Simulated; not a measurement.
The cost of calculations on CH4NNaSi

CH4NNaSi (SMILES CN=[SiH][Na]) has 8 atoms, and is taken here as neutral and with spin multiplicity 1. A run at the r²SCAN-D4/def2-SVP level (81 basis functions) took 1.7 s, on 2 threads of an Arm Neoverse V1.

Neighbour distances include: Na–Si 2.73 Å, Si–N 1.62 Å, C–N 1.40 Å, Si–H 1.48 Å. Single points, run with an electronic-structure code. Each one ran with 2 threads of an Arm Neoverse V1.

Method     Basis                    Energy (hartree)  Wall time  Notes
r²SCAN-D4  def2-SVP (81 functions)  −546.67106        1.7 s      no search from other starts
HF         STO-3G (32 functions)    −538.80968        0.12 s

No cost ratio is given, since the runs differ in settings.

The r²SCAN-D4/def2-SVP run was launched with:
    dft run input.yaml --threads 2 --pin off --max-ram 4350MiB --events-out events.jsonl --progress --plain --runs-dir runs

Each time is the wall time of a single run on a shared host, where other jobs can slow it. The program was a development build of December 2026, and later builds may differ in speed. Unless noted, its times include a search for a lower state from other starts. Results belong to these settings; their convergence is not shown here.
